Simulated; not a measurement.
# What PBE and PBE0 cost for C2H5Cu

C2H5Cu has 8 atoms, and is taken here as neutral and with spin multiplicity 3, which need not be its ground state. A run at the PBE0-D4/def2-TZVP level (137 basis functions) took 3.8 s, on 4 threads of an Arm Neoverse V1. Every run below took under ten seconds.

Neighbour distances: Cu–C 2.07 Å, C–C 1.36 Å, Cu–H 1.51 Å, C–H 1.09 Å. Single points, computed with an electronic-structure code. Settings: def2-TZVP (137 functions); unrestricted; no search from other starts. Each run used 4 threads of an Arm Neoverse V1.

| Method | Energy (hartree) | Wall time | Notes |
| --- | --- | --- | --- |
| PBE-D4 | −1719.27764 | 2.4 s | started from an earlier run |
| r²SCAN-D4 | −1719.57156 | 6.0 s | started from an earlier run |
| PBE0-D4 | −1719.28435 | 3.8 s |  |

No ratio to PBE-D4 is drawn for r²SCAN-D4 or PBE0-D4, because of different settings or a start from an earlier run.

The PBE0-D4 run was launched with `dft run in.yaml --threads 4 --pin off --events-out ev --progress --plain --max-ram 3916MiB`.

Times are wall-clock times, each measured once on a host shared with other jobs, which makes it rough. The program was a development build of December 2026, and later builds may differ in speed. The results hold for the settings shown, and need not be converged.
